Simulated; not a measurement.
# What r²SCAN and CCSD(T) cost for C2H3Na

C2H3Na (SMILES C[C][Na]) has 6 atoms, and is taken here as neutral and with spin multiplicity 3, which need not be its ground state. A run at the CCSD(T)/def2-TZVPP level (136 basis functions) needed 2.1 min, on 1 thread of an Arm Neoverse V1. Every run below took under five minutes.

Neighbour distances: Na–C 2.18 Å, C–C 1.48 Å, C–H 1.11 Å. Single point, run with an electronic-structure code. Settings: def2-TZVPP (136 functions); unrestricted. CCSD(T) (3 frozen orbitals) took 2.1 min on 1 thread of an Arm Neoverse V1. Result: energy −239.76295 hartree, correlation energy −0.51272 hartree.

Another geometry was used too. Neighbour distances: Na–C 2.33 Å, C–C 1.48 Å, C–H 1.10 Å. Single point, run with an electronic-structure code. Settings: def2-SVP (58 functions); unrestricted; no search from other starts. r²SCAN-D4 took 3.3 s on 1 thread of an Arm Neoverse V1. Result: energy −239.96108 hartree.

The CCSD(T)/def2-TZVPP run was launched with `dft run input.yaml --threads 1 --pin off --max-ram 2610MiB --events-out events.jsonl --progress --plain --runs-dir runs`.

Each time is the wall time of a single run on a shared host, where other jobs can slow it. The program was a development build of December 2026, and later builds may differ in speed. Unless noted, its times include a search for a lower state from other starts. Results belong to these settings; their convergence is not shown here.
